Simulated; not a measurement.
# What PBEsol and HSE06 cost for Mg5Cd3O8

The system is a periodic cell of composition Mg5Cd3O8. A run at the HSE06 level (128 atoms, 1×1×1 k mesh) needed 49 s, on one NVIDIA GB200 GPU and 8 threads of an Arm Neoverse V2.

Cell: 128 atoms, space group P1, edges of 12.515 Å, angles of 60°, 10.83 Å³ per atom. Single point with forces, populations and analysis of states, run with an electronic-structure code. Settings: plane waves to 420 eV with PAW; a 1×1×1 k mesh; no spin polarisation. HSE06 took 49 s on one NVIDIA GB200 GPU and 8 threads of an Arm Neoverse V2. Result: gap 2.92 eV, largest force 0.166 eV/Å.

Starting cell: 128 atoms, space group P1, edges of 12.432 Å, angles of 60°, 10.61 Å³ per atom. Relaxation of the atoms and part of the cell, run with an electronic-structure code. Further output: populations. Settings: plane waves to 420 eV with PAW; a 1×1×1 shifted k mesh; no spin polarisation. PBEsol took 8.2 s on one NVIDIA GB200 GPU and 8 threads of an Arm Neoverse V2. Result: relaxed volume 10.83 Å³/atom, gap 2.28 eV.

The HSE06 run was launched with `dft run in.yaml --threads 8 --pin off --max-ram 118750MiB --runs-dir r --events-out ev --progress --plain --backend cuda --devices 0, --max-vram 170GiB`.

Times are wall-clock times, each measured once on a host shared with other jobs, which makes it rough. Other jobs may have used the GPU too. The program was a development build of December 2026, and later builds may differ in speed. Gaps are read on the k mesh, which can miss the band edges. The results hold for the settings shown, and need not be converged.
